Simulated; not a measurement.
# The cost of calculations on HfZr3S8

The system is a crystal of composition HfZr3S8. A run at the r²SCAN level (12 atoms, 4×8×4 k mesh) needed 4.1 min, on 4 threads of an Intel Xeon at 2.5 GHz (Skylake/Cascade Lake).

Cell: 12 atoms, space group P2/m, edges of 9.278, 3.677 and 9.306 Å, angles of 90°, 93.5° and 90°, 26.41 Å³ per atom. Single points with forces, stress, bands on a path, DOS and populations, computed with an electronic-structure code. Settings: a 4×8×4 k mesh; no spin polarisation. Hardware for each run: 4 threads of an Intel Xeon at 2.5 GHz (Skylake/Cascade Lake).
- PBE (plane waves to 420 eV with PAW; also fields on a grid): 2.3 min; gap 1.13 eV, pressure 0.0 GPa, largest force 0.002 eV/Å
- PBEsol (plane waves to 420 eV with PAW; also fields on a grid): 2.6 min; gap 1.06 eV, pressure −2.5 GPa, largest force 0.270 eV/Å
- r²SCAN (plane waves to 500 eV with PAW): 4.1 min; gap 1.47 eV, pressure −0.6 GPa, largest force 0.140 eV/Å

No ratio to PBE is drawn for r²SCAN, since the runs differ in settings.

The r²SCAN run was launched with `dft run input.yaml --threads 4 --pin off --max-ram 8192MiB --backend cpu --events-out ev --progress --plain --runs-dir out`.

Times are wall-clock times, each measured once on a host shared with other jobs, which makes it rough. The program was a development build of December 2026, and later builds may differ in speed. Gaps are read on the k mesh, which can miss the band edges. Results belong to these settings; their convergence is not shown here.
